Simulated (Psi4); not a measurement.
# Timings for B2H2Cl2: ωB97M-V and B2PLYP

B2H2Cl2 (SMILES BB(Cl)Cl) has 6 atoms, and is taken here as neutral and with spin multiplicity 3, which need not be its ground state. A run at the B2PLYP/aug-cc-pVDZ level (118 basis functions) took 68 s in Psi4, on 1 thread of an Intel Xeon at 2.6 GHz (Ice Lake). Every run below took under ten minutes.

Neighbour distances: B–Cl 1.73 Å, B–B 1.69 Å, B–H 1.17 Å. Single points, run with Psi4 1.11. Settings: aug-cc-pVDZ (118 functions); unrestricted. Hardware for each run: 1 thread of an Intel Xeon at 2.6 GHz (Ice Lake).

| Method | Energy (hartree) | Dipole (D) | Wall time | Notes |
| --- | --- | --- | --- | --- |
| ωB97M-V | −971.10927 | 1.76 | 7.4 min |  |
| B2PLYP | −970.88876 | – | 68 s | 12 frozen orbitals; density fitting for correlation |

No cost ratio is given, since the runs differ in settings.

The B2PLYP run was launched with `python job.py`.

Times are wall-clock times, each measured once on a shared host, where other jobs can slow it. Results belong to these settings; their convergence is not shown here.
